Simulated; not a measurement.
# The cost of calculations on CH4F3GeN

CH4F3GeN (SMILES FC[NH][GeH]([F])[F]) has 10 atoms, and is taken here as neutral and with spin multiplicity 1. A run at the CCSD(T)/def2-SVP level (122 basis functions) needed 34 s, on 2 threads of an Arm Neoverse V2. Every run below took under a minute.

Neighbour distances include: Ge–F 1.73 Å, Ge–N 1.80 Å, C–F 1.38 Å, C–N 1.42 Å. Single points, run with an electronic-structure code. Each run used 2 threads of an Arm Neoverse V2.
- MP2 (def2-TZVPP, 259 functions; 14 frozen orbitals): 8.4 s; energy −2469.97831 hartree, correlation energy −1.37643 hartree
- CCSD(T) (def2-SVP, 122 functions; 14 frozen orbitals): 34 s; energy −2468.97171 hartree, correlation energy −1.13097 hartree

No cost ratio is given, since the runs differ in settings.

Another geometry was used too. Neighbour distances include: Ge–F 1.72 to 1.73 Å, Ge–N 1.81 Å, C–F 1.39 Å, C–N 1.42 Å. Single point, computed with an electronic-structure code. Settings: def2-SVP (122 functions); no search from other starts. r²SCAN-D4 took 2.7 s on 2 threads of an Arm Neoverse V2. Result: energy −2471.12619 hartree, HOMO–LUMO gap 7.05 eV.

The CCSD(T)/def2-SVP run was launched with `dft run input.yaml --threads 2 --pin off --max-ram 5220MiB --events-out events.jsonl --progress --plain --runs-dir runs`.

Times are wall-clock times, each measured once on a shared host, where other jobs can slow it. The program was a development build of December 2026, and later builds may differ in speed. Unless noted, its times include a search for a lower state from other starts. The results hold for the settings shown, and need not be converged.
